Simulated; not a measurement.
What PBE and full CI cost for C2H3

C2H3 (SMILES [CH]=C) has 5 atoms, and is taken here as neutral and with spin multiplicity 4, which need not be its ground state. A run at the full CI/STO-3G level (13 basis functions) took 0.52 s, on 1 thread of an Arm Neoverse V2. Every run below took under a minute.

Neighbour distances: C–C 1.29 Å, C–H 1.06 to 1.09 Å. Single points, computed with an electronic-structure code. Settings: STO-3G (13 functions); unrestricted. Hardware for each run: 1 thread of an Arm Neoverse V2.

Method    Energy (hartree)  Correlation energy (hartree)  Wall time  Notes
PBE       −76.60811         –                             0.86 s
SVWN5     −75.94914         –                             0.52 s
r²SCAN    −76.69306         –                             2.2 s
HF        −76.28125         –                             0.06 s
HSE06     −76.63386         –                             1.2 s
PBE0      −76.63931         –                             0.88 s
ωB97M-V   −76.69617         –                             12 s
B2PLYP    −76.59211         –                             1.1 s      2 frozen orbitals
MP2       −76.33271         −0.05146                      0.06 s     2 frozen orbitals
RPA@PBE   −76.40042         −0.12617                      1.0 s      2 frozen orbitals
CCSD(T)   −76.36015         −0.07889                      0.12 s     2 frozen orbitals
CCSDT     −76.36032         −0.07907                      0.32 s     2 frozen orbitals
CCSDT(Q)  −76.36033         −0.07908                      0.46 s     2 frozen orbitals
CCSDTQ    −76.36033         −0.07908                      13 s       2 frozen orbitals
full CI   −76.36026         –                             0.52 s     2 frozen orbitals

No ratio to PBE is drawn for the higher levels, because of different settings or searches for a lower state. CCSDTQ lies 0.18 millihartree below CCSD(T).

The full CI run was launched with:
    dft run molecule.yaml --threads 1 --pin off --max-ram 2610MiB --events-out events.jsonl --progress --plain --runs-dir runs

Each time is the wall time of a single run on a shared host, where other jobs can slow it. The times of the program are those of a development build of December 2026. Unless noted, its times include a search for a lower state from other starts. Results belong to these settings; their convergence is not shown here.
